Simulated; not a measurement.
# CdZnSe2 at 3 levels of theory: results, times and hardware

The system is a crystal of composition CdZnSe2. A run at the HSE06 level (4 atoms, 4×4×4 k mesh) needed 45 s, on 4 threads of an Arm Neoverse N1. Every run below took under five minutes.

Cell: 4 atoms, space group R-3m, edges of 6.773 Å, angles of 33.3°, 20.84 Å³ per atom. Single points with forces and stress, run with an electronic-structure code. Settings: no spin polarisation.

| Method | Basis | k mesh | Gap (eV) | Pressure (GPa) | Largest force (eV/Å) | Wall time | Hardware |
| --- | --- | --- | --- | --- | --- | --- | --- |
| PBE | PAW, 420 eV | 6×6×6 | none | 1.9 | 0.028 | 2.4 s | 4 threads, Arm Neoverse N1 |
| r²SCAN | PAW, 500 eV | 6×6×6 | none | 0.0 | 0.002 | 6.6 s | 2 threads, Arm Neoverse V2 |
| HSE06 | PAW, 420 eV | 4×4×4 | 0.17 | 0.6 | 0.019 | 45 s | 4 threads, Arm Neoverse N1 |

No ratio to PBE is drawn for r²SCAN or HSE06, since the runs differ in hardware or settings.

Starting cell: 4 atoms, space group R-3m, edges of 6.832 Å, angles of 33.3°, 21.43 Å³ per atom. Relaxation of cell and atoms, run with an electronic-structure code. Settings: plane waves to 500 eV with PAW; an 8×8×8 k mesh; no spin polarisation. r²SCAN took 65 s on 2 threads of an Arm Neoverse V1. Result: relaxed volume 20.84 Å³/atom, no gap.

The HSE06 run was launched with `dft run input.yaml --threads 4 --pin off --max-ram 3686MiB --backend cpu --events-out ev --progress --plain --runs-dir out`.

Each time is the wall time of a single run on a shared host, where other jobs can slow it. The times of the program are those of a development build of December 2026. Gaps are read on the k mesh, which can miss the band edges. Results belong to these settings; their convergence is not shown here.
